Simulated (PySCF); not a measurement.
# What LC-ωPBE and PBE0 cost for C6H12P

C6H12P (SMILES C#C[P+](C)(C)CC) has 19 atoms, and is taken here with a charge of +1 and with spin multiplicity 1. An NMR calculation at the PBE0/pcSseg-1 level (186 basis functions) needed 29 s in PySCF, on 1 thread of an Arm Neoverse V1. Every run below took under a minute.

Neighbour distances: C–P 1.75 to 1.82 Å, C–C 1.20 to 1.53 Å, C–H 1.05 to 1.09 Å. NMR calculations, run with PySCF 2.14.0 (with in-house routines). Settings: density fitting. Each one ran with 1 thread of an Arm Neoverse V1.

| Method | Basis | Mean C shielding (ppm) | Mean H shielding (ppm) | HOMO–LUMO gap (eV) | Wall time | Notes |
| --- | --- | --- | --- | --- | --- | --- |
| LC-ωPBE | 6-31G (91 functions) | 170.2 | 30.93 | 13.87 | 25 s | also field gradients |
| PBE0 | pcSseg-1 (186 functions) | 145.6 | 29.53 | 8.25 | 29 s |  |

No cost ratio is given, since the runs differ in settings.

Each time is the wall time of a single run on a shared host, where other jobs can slow it. The results hold for the settings shown, and need not be converged.
